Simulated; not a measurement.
# As4Se at 2 levels of theory: results, times and hardware

The system is a crystal of composition As4Se. A run at the r²SCAN level (5 atoms, 10×10×4 k mesh) took 39 s, on 1 thread of an Intel Xeon 6975P-C (Granite Rapids). Every run below took under five minutes.

Cell: 5 atoms, space group C2/m, edges of 3.922, 3.922 and 9.228 Å, angles of 110.2°, 110.2° and 57.7°, 22.06 Å³ per atom. Single points with forces and stress, run with an electronic-structure code. Settings: a 10×10×4 k mesh; no spin polarisation. Each run used 1 thread of an Intel Xeon 6975P-C (Granite Rapids).
- PBE (plane waves to 420 eV with PAW; also bands on a path, DOS, Bader charges, populations and fields on a grid): 81 s; no gap, pressure 0.0 GPa, largest force 0.001 eV/Å
- r²SCAN (plane waves to 500 eV with PAW): 39 s; no gap, pressure −1.8 GPa, largest force 0.224 eV/Å

No ratio is drawn from the two times, since the runs differ in settings.

The r²SCAN run was launched with `dft run input.yaml --threads 1 --pin off --max-ram 2560MiB --backend cpu --events-out ev --progress --plain --runs-dir out`.

Each time is the wall time of a single run on a shared host, where other jobs can slow it. The program was a development build of December 2026, and later builds may differ in speed. The results hold for the settings shown, and need not be converged.
